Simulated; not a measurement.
# C2H7BGaNS: results and run times by method

C2H7BGaNS has 13 atoms, and is taken here as neutral and with spin multiplicity 1. A run at the CCSD(T)/def2-TZVPP level (312 basis functions) finished in 10 s, on one NVIDIA H100 GPU and 2 threads of an AMD EPYC 7R13 (Zen 3).

Neighbour distances include: Ga–S 2.56 Å, Ga–N 1.90 Å, C–S 1.81 Å, C–N 1.24 Å. Single points, run with an electronic-structure code. Hardware for each run: one NVIDIA H100 GPU and 2 threads of an AMD EPYC 7R13 (Zen 3).

| Method | Basis | Energy (hartree) | Correlation energy (hartree) | HOMO–LUMO gap (eV) | Dipole (D) | Wall time | Notes |
| --- | --- | --- | --- | --- | --- | --- | --- |
| LDA | def2-TZVPP (312 functions) | −2477.22845 | – | 2.28 | – | 2.2 s |  |
| BLYP-D4 | def2-TZVPP (312 functions) | −2483.12983 | – | 2.40 | – | 2.6 s |  |
| B97M-V | def2-TZVPP (312 functions) | −2482.64588 | – | 2.90 | – | 6.0 s |  |
| r²SCAN-D4 | def2-TZVPP (312 functions) | −2482.97774 | – | 2.87 | 3.59 | 3.1 s | also forces |
| BHLYP-D4 | def2-TZVPP (312 functions) | −2482.99811 | – | 6.67 | – | 3.7 s |  |
| HSE06-D4 | def2-TZVPP (312 functions) | −2482.50837 | – | 3.72 | – | 3.8 s |  |
| PBE0-D4 | def2-TZVPP (312 functions) | −2482.52660 | – | 4.49 | – | 3.1 s |  |
| B2PLYP | def2-TZVPP (312 functions) | −2482.47062 | – | – | – | 5.0 s | 18 frozen orbitals |
| MP2 | def2-QZVPP (597 functions) | −2481.16404 | −1.34713 | – | – | 8.0 s | 18 frozen orbitals |
| RPA@PBE | def2-TZVPP (312 functions) | −2481.38963 | −1.72652 | – | – | 4.9 s | 18 frozen orbitals |
| CCSD(T) | def2-TZVPP (312 functions) | −2480.89823 | −1.14008 | – | – | 10 s | 18 frozen orbitals |

No ratio to LDA/def2-TZVPP is drawn for the higher levels, because of different settings or a GPU on a shared host.

The CCSD(T)/def2-TZVPP run was launched with `dft run in.yaml --threads 2 --pin off --events-out ev --progress --plain --max-ram 22528MiB --backend cuda --devices 0, --max-vram 18GiB`.

Each time is the wall time of a single run on a host shared with other jobs, which makes it rough. Other jobs may have used the GPU too. The times of the program are those of a development build of December 2026. Unless noted, its times include a search for a lower state from other starts. Results belong to these settings; their convergence is not shown here.
